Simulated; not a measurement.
# CCl2FSi at 3 levels of theory: results, times and hardware

CCl2FSi has 5 atoms, and is taken here with a charge of +1 and with spin multiplicity 1. A run at the CCSD(T)/def2-SVP level (82 basis functions) finished in 7.2 s, on 1 thread of an Intel Xeon Platinum 8259CL (Cascade Lake). Every run below took under ten seconds.

Neighbour distances: Si–Cl 2.06 Å, C–Cl 1.66 Å, Si–C 2.08 Å, C–F 1.28 Å. Single points, run with an electronic-structure code. Each run used 1 thread of an Intel Xeon Platinum 8259CL (Cascade Lake).

| Method | Basis | Energy (hartree) | Correlation energy (hartree) | Wall time | Notes |
| --- | --- | --- | --- | --- | --- |
| MP2 | def2-TZVPP (188 functions) | −1345.85185 | −0.84681 | 8.7 s | 17 frozen orbitals |
| CCSD(T) | def2-SVP (82 functions) | −1345.11197 | −0.70479 | 7.2 s | 17 frozen orbitals |

No cost ratio is given, since the runs differ in settings.

Another geometry was used too. Neighbour distances: Si–Cl 1.93 Å, C–Cl 1.68 Å, Si–C 1.89 Å, C–F 1.32 Å. Single point, run with an electronic-structure code. Settings: def2-SVP (82 functions); no search from other starts. r²SCAN-D4 took 2.2 s on 1 thread of an Intel Xeon Platinum 8259CL (Cascade Lake). Result: energy −1346.84180 hartree, HOMO–LUMO gap 2.02 eV.

The CCSD(T)/def2-SVP run was launched with `dft run input.yaml --threads 1 --pin off --max-ram 2610MiB --events-out events.jsonl --progress --plain --runs-dir runs`.

Times are wall-clock times, each measured once on a shared host, where other jobs can slow it. The program was a development build of December 2026, and later builds may differ in speed. Unless noted, its times include a search for a lower state from other starts. The results hold for the settings shown, and need not be converged.
